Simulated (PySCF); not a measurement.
# C11H10F2 at 2 levels of theory: results, times and hardware

C11H10F2 (SMILES C=Cc1cc(C(F)F)cc2c1CC2) has 23 atoms, and is taken here as neutral and with spin multiplicity 1. A run at the PBE0/def2-SVP level (232 basis functions) finished in 26 s in PySCF, on 1 thread of an Intel Xeon Platinum 8375C (Ice Lake). Every run below took under five minutes.

Neighbour distances: C–F 1.36 Å, C–C 1.33 to 1.55 Å, C–H 1.08 to 1.11 Å. NMR calculation, computed with PySCF 2.14.0 (with in-house routines). Settings: 6-31G* (202 functions); density fitting. ωB97X-D took 68 s on 1 thread of an Intel Xeon Platinum 8375C (Ice Lake). Result: mean C shielding 88.2 ppm, mean H shielding 27.26 ppm, HOMO–LUMO gap 8.99 eV.

The geometry is the same as above. Single point, computed with PySCF 2.14.0 (with in-house routines). Settings: def2-SVP (232 functions); density fitting. PBE0 took 26 s on 1 thread of an Intel Xeon Platinum 8375C (Ice Lake). Result: energy −623.67700 hartree, HOMO–LUMO gap 5.53 eV, dipole 2.70 D.

Times are wall-clock times, each measured once on a shared host, where other jobs can slow it. Results belong to these settings; their convergence is not shown here.
